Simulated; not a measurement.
# Timings for CH5FOSi: HF and r²SCAN

CH5FOSi (SMILES FC[OH+][SiH2]) has 9 atoms, and is taken here with a charge of +1 and with spin multiplicity 2. A run at the r²SCAN-D4/def2-SVP level (85 basis functions) took 5.1 s, on 2 threads of an Intel Xeon at 2.5 GHz (Skylake/Cascade Lake).

Neighbour distances include: Si–O 1.97 Å, C–F 1.35 Å, C–O 1.41 Å, Si–H 1.45 Å. Single points, computed with an electronic-structure code. Settings: unrestricted. Hardware for each run: 2 threads of an Intel Xeon at 2.5 GHz (Skylake/Cascade Lake).
- r²SCAN-D4 (def2-SVP, 85 functions; no search from other starts): 5.1 s; energy −504.93891 hartree
- HF (STO-3G, 29 functions): 0.79 s; energy −497.58193 hartree

No ratio is drawn from the two times, since the runs differ in settings.

The r²SCAN-D4/def2-SVP run was launched with `dft run input.yaml --threads 2 --pin off --max-ram 4350MiB --events-out events.jsonl --progress --plain --runs-dir runs`.

Each time is the wall time of a single run on a host shared with other jobs, which makes it rough. The times of the program are those of a development build of December 2026. Unless noted, its times include a search for a lower state from other starts. Results belong to these settings; their convergence is not shown here.
